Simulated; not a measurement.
# How long does r²SCAN take for B2PH5F2?

B2PH5F2 (SMILES B[PH+](F)[BH2-]F) has 10 atoms, and is taken here as neutral and with spin multiplicity 1. A run at the r²SCAN-D4/def2-SVP level (99 basis functions) took 3.3 s, on 2 threads of an AMD EPYC (Zen 3). Every run below took under ten seconds.

Neighbour distances include: P–F 1.62 Å, B–P 1.84 to 2.03 Å, B–F 1.38 Å, P–H 1.38 Å. Single points, run with an electronic-structure code. Each run used 2 threads of an AMD EPYC (Zen 3).

| Method | Basis | Energy (hartree) | Wall time | Notes |
| --- | --- | --- | --- | --- |
| r²SCAN-D4 | def2-SVP (99 functions) | −593.29930 | 3.3 s | no search from other starts |
| HF | STO-3G (34 functions) | −584.63601 | 0.43 s |  |

No ratio is drawn from the two times, since the runs differ in settings.

The r²SCAN-D4/def2-SVP run was launched with `dft run input.yaml --threads 2 --pin off --max-ram 4350MiB --events-out events.jsonl --progress --plain --runs-dir runs`.

Each time is the wall time of a single run on a shared host, where other jobs can slow it. The program was a development build of December 2026, and later builds may differ in speed. Unless noted, its times include a search for a lower state from other starts. The results hold for the settings shown, and need not be converged.
